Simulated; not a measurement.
Zr27SiH4O54: results and run times by method

The system is a slab of composition Zr27SiH4O54. A run at the HSE06-D3(BJ) level (86 atoms, 1×1×1 k mesh) took 14 s, on one NVIDIA H100 GPU and 4 threads of an AMD EPYC 7R13 (Zen 3). Every run below took under a minute.

Cell: 86 atoms, edges of 10.798, 10.798 and 22.847 Å, angles of 90°, 90° and 60°. Single points, computed with an electronic-structure code. Settings: a 1×1×1 k mesh; no spin polarisation. Each run used one NVIDIA H100 GPU and 4 threads of an AMD EPYC 7R13 (Zen 3).

Method        Basis        Gap (eV)  Largest force (eV/Å)  Wall time  Notes
PBE           PAW, 420 eV  2.75      0.622                 2.5 s      also forces
r²SCAN        PAW, 500 eV  3.22      0.591                 3.5 s      also forces
HSE06-D3(BJ)  PAW, 420 eV  4.18      –                     14 s

No ratio to PBE is drawn for r²SCAN or HSE06-D3(BJ), since the runs differ in settings. The gap is 1.43 eV wider with HSE06-D3(BJ) than with PBE. The forces show that the atoms are well away from equilibrium.

Each time is the wall time of a single run on a host shared with other jobs, which makes it rough. Other jobs may have used the GPU too. The program was a development build of December 2026, and later builds may differ in speed. Gaps lie between the cell's highest filled and lowest empty level on the k mesh. The results hold for the settings shown, and need not be converged.
